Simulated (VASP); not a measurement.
# ZrRh3: results and run times by method

The system is a crystal of composition ZrRh3. A relaxation of cell and atoms at the r²SCAN level (4 atoms, 6×6×6 k mesh) finished in 11 min in VASP, with 1 MPI rank on an AMD EPYC (Zen 5).

Starting cell: 4 atoms, space group Fm-3m, edges of 4.405 Å, angles of 60°, 15.11 Å³ per atom. Relaxations of cell and atoms, computed with VASP 6.6.1. Settings: no spin polarisation. Each one ran with 1 MPI rank on an AMD EPYC (Zen 5).

| Method | Basis | k mesh | Relaxed volume (Å³/atom) | Gap (eV) | Wall time |
| --- | --- | --- | --- | --- | --- |
| PBEsol | PAW (Rh_pv, Zr_sv), 500 eV | 7×7×7 | 15.36 | none | 75 s |
| r²SCAN | PAW (Rh_pv, Zr_sv), 550 eV | 6×6×6 | 15.68 | none | 11 min |

No cost ratio is given, since the runs differ in settings. The time of r²SCAN includes a first relaxation with PBE, which took 2.2 min.

Each step of the r²SCAN run was launched with `mpirun -np 1 vasp_std > vasp.out`.

Each time is the wall time of a single run on a host shared with other jobs, which makes it rough. The results hold for the settings shown, and need not be converged.
